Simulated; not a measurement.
# How long does PBE-QIDH take for C7H19NV?

C7H19NV has 28 atoms, and is taken here with a charge of +1 and with spin multiplicity 3, which need not be its ground state. A run at the PBE-QIDH/def2-TZVP level (407 basis functions) finished in 99 s, on 6 threads of an Intel Xeon at 2.5 GHz, building on an earlier run.

Neighbour distances include: V–N 1.82 Å, V–C 2.03 to 2.84 Å, C–N 1.46 Å, C–C 1.53 Å. Single points, computed with an electronic-structure code. Settings: def2-TZVP (407 functions); unrestricted; no search from other starts. Each one ran with 6 threads of an Intel Xeon at 2.5 GHz.

| Method | Energy (hartree) | Wall time | Notes |
| --- | --- | --- | --- |
| PBE-D4 | −1276.08894 | 26 s | started from an earlier run |
| PBE0-D4 | −1276.12575 | 4.8 min |  |
| PBE-QIDH | −1275.88571 | 99 s | 13 frozen orbitals; started from an earlier run |

No ratio to PBE-D4 is drawn for PBE0-D4 or PBE-QIDH, because of different settings or a start from an earlier run. ⟨S²⟩ of the unrestricted determinant reaches 2.19, against 2.00 for a pure spin state.

The PBE-QIDH run was launched with `dft run in.yaml --threads 6 --pin off --events-out ev --progress --plain --max-ram 7833MiB`.

Times are wall-clock times, each measured once on a shared host, where other jobs can slow it. The times of the program are those of a development build of December 2026. The results hold for the settings shown, and need not be converged.
